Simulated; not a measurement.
# How long does r²SCAN take for BGeNH8O?

BGeNH8O (SMILES BN.[OH][GeH3]) has 12 atoms, and is taken here as neutral and with spin multiplicity 1. A run at the r²SCAN-D4/def2-SVP level (114 basis functions) needed 1.9 s, on 2 threads of an Arm Neoverse V1. Every run below took under ten seconds.

Neighbour distances include: Ge–O 1.73 Å, B–N 1.38 Å, Ge–H 1.49 to 1.50 Å, O–H 0.96 Å. No bond of normal length joins BNH4 and GeH4O, which come within 2.10 Å. Single points, computed with an electronic-structure code. Each one ran with 2 threads of an Arm Neoverse V1.
- r²SCAN-D4 (def2-SVP, 114 functions; no search from other starts): 1.9 s; energy −2236.18855 hartree
- HF (STO-3G, 41 functions): 0.20 s; energy −2208.39048 hartree

No cost ratio is given, since the runs differ in settings.

The r²SCAN-D4/def2-SVP run was launched with `dft run input.yaml --threads 2 --pin off --max-ram 4350MiB --events-out events.jsonl --progress --plain --runs-dir runs`.

Each time is the wall time of a single run on a host shared with other jobs, which makes it rough. The times of the program are those of a development build of December 2026. Unless noted, its times include a search for a lower state from other starts. The results hold for the settings shown, and need not be converged.
